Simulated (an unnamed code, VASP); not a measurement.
# Timings for GaB3Sb4: PBE, HSE06 and more

The system is a crystal of composition GaB3Sb4. A run at the HSE06 level (8 atoms, 4×4×2 k mesh) took 94 s in the unnamed code, on 4 threads of an Arm Neoverse V2.

Cell: 8 atoms, space group P-4m2, edges of 3.848, 3.848 and 11.064 Å, angles of 90°, 20.48 Å³ per atom. Single points with forces, stress and bands on a path, run with the unnamed code. Settings: no spin polarisation. Each run used 4 threads of an Arm Neoverse V2.

| Method | Basis | k mesh | Gap (eV) | Pressure (GPa) | Largest force (eV/Å) | Wall time | Notes |
| --- | --- | --- | --- | --- | --- | --- | --- |
| PBE | PAW, 420 eV | 6×6×2 | none | 1.5 | 0.249 | 15 s | also fields on a grid |
| r²SCAN | PAW, 500 eV | 6×6×2 | 0.10 | 0.0 | 0.001 | 10 s |  |
| HSE06 | PAW, 420 eV | 4×4×2 | 0.46 | −0.8 | 0.163 | 94 s |  |

No ratio to PBE is drawn for r²SCAN or HSE06, since the runs differ in settings.

Starting cell: 8 atoms, space group P-4m2, edges of 3.865, 3.865 and 11.162 Å, angles of 90°, 20.85 Å³ per atom. Relaxation of cell and atoms, run with VASP 6.6.1. Settings: plane waves to 550 eV with PAW (B, Ga_d, Sb); a 6×6×2 k mesh; no spin polarisation. Result: relaxed volume 20.56 Å³/atom, gap 0.11 eV.

The HSE06 run was launched with `dft run input.yaml --threads 4 --pin off --max-ram 6451MiB --backend cpu --events-out ev --progress --plain --runs-dir out`.

Each time is the wall time of a single run on a shared host, where other jobs can slow it. The times of the unnamed code are those of a development build of December 2026. Gaps are read on the k mesh, which can miss the band edges. Results belong to these settings; their convergence is not shown here.
